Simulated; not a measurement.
# How long does r²SCAN take for CH4AgSSi?

CH4AgSSi has 8 atoms, and is taken here as neutral and with spin multiplicity 2. A run at the r²SCAN-D4/def2-SVP level (101 basis functions) needed 1.5 s, on 2 threads of an AMD EPYC 9B45 (Zen 5). Every run below took under ten seconds.

Neighbour distances include: Ag–S 2.56 Å, Ag–Si 2.52 Å, Si–S 2.27 Å, C–S 1.83 Å. Single points, computed with an electronic-structure code. Settings: unrestricted. Each one ran with 2 threads of an AMD EPYC 9B45 (Zen 5).

| Method | Basis | Energy (hartree) | Wall time | Notes |
| --- | --- | --- | --- | --- |
| r²SCAN-D4 | def2-SVP (101 functions) | −874.84024 | 1.5 s | no search from other starts; core potential |
| HF | STO-3G (54 functions) | −5865.10684 | 1.9 s |  |

No ratio is drawn from the two times, since the runs differ in settings.

The r²SCAN-D4/def2-SVP run was launched with `dft run input.yaml --threads 2 --pin off --max-ram 4350MiB --events-out events.jsonl --progress --plain --runs-dir runs`.

Times are wall-clock times, each measured once on a host shared with other jobs, which makes it rough. The program was a development build of December 2026, and later builds may differ in speed. Unless noted, its times include a search for a lower state from other starts. Results belong to these settings; their convergence is not shown here.
